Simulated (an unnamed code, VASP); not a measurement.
# Timings for HfHg3Se2Cl6: r²SCAN and PBE0

The system is a periodic cell of composition HfHg3Se2Cl6. A run at the PBE0 level (24 atoms, 4×2×2 k mesh) took 9.4 min in the unnamed code, on 6 threads of an Intel Xeon Platinum 8488C (Sapphire Rapids).

Cell: 24 atoms, space group P2_1/c, edges of 6.645, 7.657 and 13.243 Å, angles of 90°, 91.4° and 90°, 28.07 Å³ per atom. Single points with forces, stress, DOS, Bader charges, populations and fields on a grid, run with the unnamed code. Settings: no spin polarisation. Each run used 6 threads of an Intel Xeon Platinum 8488C (Sapphire Rapids).
- r²SCAN (plane waves to 500 eV with PAW (an earlier set); 4×4×2 mesh; also bands on a path): 3.2 min; gap 3.23 eV, pressure 0.0 GPa, largest force 0.005 eV/Å
- PBE0 (plane waves to 420 eV with PAW (an earlier set); 4×2×2 mesh): 9.4 min; gap 4.67 eV, pressure 0.3 GPa, largest force 0.137 eV/Å

No ratio is drawn from the two times, since the runs differ in settings.

Starting cell: 24 atoms, space group P2_1/c, edges of 6.627, 7.499 and 13.095 Å, angles of 90°, 92° and 90°, 27.10 Å³ per atom. Relaxation of cell and atoms, computed with the unnamed code. Settings: plane waves to 500 eV with PAW (an earlier set); a 4×4×2 k mesh; no spin polarisation. r²SCAN took 9.1 min on 6 threads of an Intel Xeon Platinum 8488C (Sapphire Rapids). Result: relaxed volume 28.07 Å³/atom, gap 3.23 eV.

Another cell: 24 atoms, space group P2_1/c, edges of 6.755, 7.728 and 13.479 Å, angles of 90°, 91.8° and 90°, 29.30 Å³ per atom. Single point with forces, stress and field gradients, run with VASP 6.6.1. Settings: plane waves to 440 eV with PAW (Cl, Hf_pv, Hg, Se); a 4×4×2 k mesh; no spin polarisation; r²SCAN. Result: gap 2.96 eV, pressure −1.7 GPa, largest force 0.300 eV/Å.

The PBE0 run was launched with `dft run input.yaml --threads 6 --pin off --max-ram 14336MiB --backend cpu --events-out ev --progress --plain --runs-dir out`.

Each time is the wall time of a single run on a shared host, where other jobs can slow it. The times of the unnamed code are those of a development build of December 2026. Gaps are read on the k mesh, which can miss the band edges. Results belong to these settings; their convergence is not shown here.
